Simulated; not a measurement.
# Timings for GaBNH: PBE, CCSDT(Q) and more

GaBNH has 4 atoms, and is taken here as neutral and with spin multiplicity 5, which need not be its ground state. A run at the CCSDT(Q)/cc-pVDZ level (60 basis functions) needed 90 s, on 1 thread of an AMD EPYC 7B13 (Zen 3). Every run below took under five minutes.

Neighbour distances: Ga–N 1.83 Å, B–N 1.26 Å, Ga–H 1.60 Å. Single points, computed with an electronic-structure code. Settings: cc-pVDZ (60 functions); unrestricted. Each one ran with 1 thread of an AMD EPYC 7B13 (Zen 3).

| Method | Energy (hartree) | Correlation energy (hartree) | Dipole (D) | Wall time | Notes |
| --- | --- | --- | --- | --- | --- |
| PBE | −2004.34830 | – | – | 11 s |  |
| revPBE | −2004.58799 | – | – | 11 s |  |
| r²SCAN | −2004.69928 | – | 2.05 | 26 s | also forces |
| HF | −2002.71652 | – | – | 6.0 s |  |
| B3LYP | −2004.79643 | – | – | 8.0 s |  |
| PBE0 | −2004.39418 | – | 1.90 | 8.5 s | also forces |
| ωB97M-V | −2004.60074 | – | 2.47 | 18 s | also forces |
| B2PLYP | −2004.23992 | – | – | 7.0 s | 16 frozen orbitals |
| MP2 | −2002.94461 | −0.22808 | – | 7.0 s | 11 frozen orbitals |
| RPA@PBE | −2003.08855 | −0.41240 | – | 15 s | 16 frozen orbitals |
| CCSD(T) | −2002.96717 | −0.25065 | – | 8.5 s | 16 frozen orbitals |
| CCSDT(Q) | −2002.97053 | −0.25400 | – | 90 s | 16 frozen orbitals |

No ratio to PBE is drawn for the higher levels, because of different settings or searches for a lower state. CCSDT(Q) lies 3.36 millihartree below CCSD(T). The T1 diagnostic reaches 0.052, so coupled cluster is less dependable here than usual.

The CCSDT(Q) run was launched with `dft run in.yaml --threads 1 --pin off --events-out ev --progress --plain --max-ram 2393MiB`.

Each time is the wall time of a single run on a host shared with other jobs, which makes it rough. The times of the program are those of a development build of December 2026. Unless noted, its times include a search for a lower state from other starts. Results belong to these settings; their convergence is not shown here.
